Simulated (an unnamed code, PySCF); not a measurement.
What PBE and CCSD(T) cost for C2H4F

C2H4F has 7 atoms, and is taken here as neutral and with spin multiplicity 2. A run at the CCSD(T)/def2-TZVPP level (149 basis functions) finished in 66 s in the unnamed code, on 2 threads of an Arm Neoverse V1.

Neighbour distances: C–F 1.40 Å, C–C 1.47 Å, C–H 1.08 to 1.09 Å. Single points, computed with the unnamed code. Settings: unrestricted. Each one ran with 2 threads of an Arm Neoverse V1.

Method     Basis                       Energy (hartree)  Correlation energy (hartree)  Wall time  Notes
BLYP-D4    def2-TZVPP (149 functions)  −178.41962        –                             1.9 s
PBE-D4     def2-TZVPP (149 functions)  −178.25814        –                             1.9 s
B97M-V     def2-TZVPP (149 functions)  −178.42509        –                             8.0 s
r²SCAN-D4  def2-TZVPP (149 functions)  −178.37453        –                             4.3 s
B3LYP-D4   def2-TZVPP (149 functions)  −178.47372        –                             2.1 s
PBE0-D4    def2-TZVPP (149 functions)  −178.27133        –                             2.1 s
ωB97M-V    def2-TZVPP (149 functions)  −178.38870        –                             7.5 s
PBE-QIDH   def2-TZVPP (149 functions)  −178.24388        –                             3.3 s      3 frozen orbitals
MP2        def2-QZVPP (291 functions)  −178.14179        −0.61034                      11 s       3 frozen orbitals
RPA@PBE    def2-TZVPP (149 functions)  −178.41709        −0.92704                      3.1 s      3 frozen orbitals
CCSD(T)    def2-TZVPP (149 functions)  −178.13536        −0.61208                      66 s       3 frozen orbitals

No ratio to PBE-D4/def2-TZVPP is drawn for the higher levels, because of different settings or searches for a lower state.

Another geometry was used too. Neighbour distances: C–F 1.37 Å, C–C 1.48 Å, C–H 1.09 to 1.11 Å. Single points, computed with PySCF 2.14.0 (with in-house routines). Settings: def2-TZVP (117 functions); unrestricted; density fitting. Each run used 1 thread of an Arm Neoverse N1.

Method         Energy (hartree)  Dipole (D)
PBE-D3(BJ)     −178.25723        1.58
r²SCAN-D3(BJ)  −178.37318        1.66
HSE06          −178.28442        1.71

The CCSD(T)/def2-TZVPP run was launched with:
    dft run in.yaml --threads 2 --pin off --events-out ev --progress --plain --max-ram 4352MiB

Each time is the wall time of a single run on a host shared with other jobs, which makes it rough. The unnamed code was a development build of December 2026, and later builds may differ in speed. Unless noted, its times include a search for a lower state from other starts. The results hold for the settings shown, and need not be converged.
